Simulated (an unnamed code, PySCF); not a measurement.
# C3H9Ge at 10 levels of theory: results, times and hardware

C3H9Ge has 13 atoms, and is taken here as neutral and with spin multiplicity 2. A run at the CCSD(T)/def2-SVP level (119 basis functions) needed 4.9 min in PySCF, on 2 threads of an AMD EPYC 9R45 (Zen 5).

Neighbour distances: Ge–C 1.97 Å, C–H 1.09 Å. Single points, run with PySCF 2.14.0. Settings: unrestricted; density fitting. Each run used 2 threads of an AMD EPYC 9R45 (Zen 5).

| Method | Basis | Energy (hartree) | Correlation energy (hartree) | Dipole (D) | Wall time | Notes |
| --- | --- | --- | --- | --- | --- | --- |
| PBE-D4 | def2-TZVPP (267 functions) | −2196.27682 | – | 0.58 | 22 s |  |
| SVWN5 | def2-TZVPP (267 functions) | −2192.45475 | – | 0.64 | 17 s |  |
| r²SCAN-D4 | def2-TZVPP (267 functions) | −2196.67978 | – | 0.58 | 41 s |  |
| B3LYP-D4 | def2-TZVPP (267 functions) | −2196.83387 | – | 0.49 | 23 s |  |
| PBE0-D4 | def2-TZVPP (267 functions) | −2196.35701 | – | 0.56 | 4.3 min |  |
| ωB97M-V | def2-TZVPP (267 functions) | −2196.56261 | – | 0.44 | 89 s |  |
| PBE-QIDH | def2-TZVPP (267 functions) | −2196.00760 | – | – | 2.9 min | 12 frozen orbitals |
| MP2 | def2-TZVPP (267 functions) | −2195.02367 | −0.78161 | – | 81 s | 12 frozen orbitals |
| CCSD(T) | def2-SVP (119 functions) | −2194.56837 | −0.72389 | – | 4.9 min | 12 frozen orbitals |

With matching settings and hardware, ωB97M-V/def2-TZVPP took about 4.0 times as long as PBE-D4/def2-TZVPP, PBE-QIDH/def2-TZVPP about 7.9 times and MP2/def2-TZVPP about 3.7 times. No ratio to PBE-D4/def2-TZVPP is drawn for CCSD(T)/def2-SVP, since the runs differ in settings.

Another geometry was used too. Neighbour distances: Ge–C 1.88 to 2.18 Å, C–H 1.02 to 1.22 Å. The geometry need not be a minimum. Single point, computed with the unnamed code. Settings: ANO-RCC-VTZP (259 functions); unrestricted; RPA@HF (12 frozen orbitals). Result: energy −2217.14391 hartree, correlation energy −1.19973 hartree.

The CCSD(T)/def2-SVP run was launched with `python input.py`.

Each time is the wall time of a single run on a host shared with other jobs, which makes it rough. The unnamed code was a development build of December 2026. Results belong to these settings; their convergence is not shown here.
